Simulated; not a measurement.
# The cost of calculations on C4H9B

C4H9B (SMILES BC=C(C)C) has 14 atoms, and is taken here as neutral and with spin multiplicity 1. A run at the CCSD(T)/def2-TZVPP level (281 basis functions) took 3.6 min, on 4 threads of an Arm Neoverse V2. Every run below took under five minutes.

Neighbour distances: C–C 1.35 to 1.49 Å, B–C 1.52 Å, C–H 1.09 to 1.10 Å, B–H 1.20 Å. Single points, computed with an electronic-structure code. Each one ran with 4 threads of an Arm Neoverse V2.

| Method | Basis | Energy (hartree) | Correlation energy (hartree) | HOMO–LUMO gap (eV) | Dipole (D) | Wall time | Notes |
| --- | --- | --- | --- | --- | --- | --- | --- |
| LDA | def2-TZVPP (281 functions) | −180.92670 | – | 3.85 | – | 1.4 s |  |
| BLYP-D4 | def2-TZVPP (281 functions) | −182.64170 | – | 3.90 | – | 2.6 s |  |
| B97M-V | def2-TZVPP (281 functions) | −182.74469 | – | 4.35 | – | 11 s |  |
| r²SCAN-D4 | def2-TZVPP (281 functions) | −182.60703 | – | 4.34 | 2.52 | 5.5 s | also forces |
| CAM-B3LYP-D4 | def2-TZVPP (281 functions) | −182.62058 | – | 8.19 | – | 3.2 s |  |
| HSE06-D4 | def2-TZVPP (281 functions) | −182.48344 | – | 5.08 | – | 3.1 s |  |
| PBE0-D4 | def2-TZVPP (281 functions) | −182.49610 | – | 5.85 | – | 3.0 s |  |
| PBE-QIDH | def2-TZVPP (281 functions) | −182.46104 | – | – | – | 7.0 s | 5 frozen orbitals |
| MP2 | def2-TZVPD (266 functions) | −182.19129 | −0.75789 | – | – | 13 s | 5 frozen orbitals; also forces |
| RPA@PBE | def2-TZVPP (281 functions) | −182.72377 | −1.33564 | – | – | 6.5 s | 5 frozen orbitals |
| CCSD(T) | def2-TZVPP (281 functions) | −182.30067 | −0.86497 | – | – | 3.6 min | 5 frozen orbitals |

On like hardware and at like settings, PBE-QIDH/def2-TZVPP took about 5.2 times as long as LDA/def2-TZVPP, RPA@PBE/def2-TZVPP about 4.8 times and CCSD(T)/def2-TZVPP about 160 times. No ratio to LDA/def2-TZVPP is drawn for r²SCAN-D4/def2-TZVPP or MP2/def2-TZVPD, since the runs differ in settings.

The CCSD(T)/def2-TZVPP run was launched with `dft run in.yaml --threads 4 --pin off --events-out ev --progress --plain --max-ram 10444MiB`.

Times are wall-clock times, each measured once on a shared host, where other jobs can slow it. The program was a development build of December 2026, and later builds may differ in speed. Unless noted, its times include a search for a lower state from other starts. The results hold for the settings shown, and need not be converged.
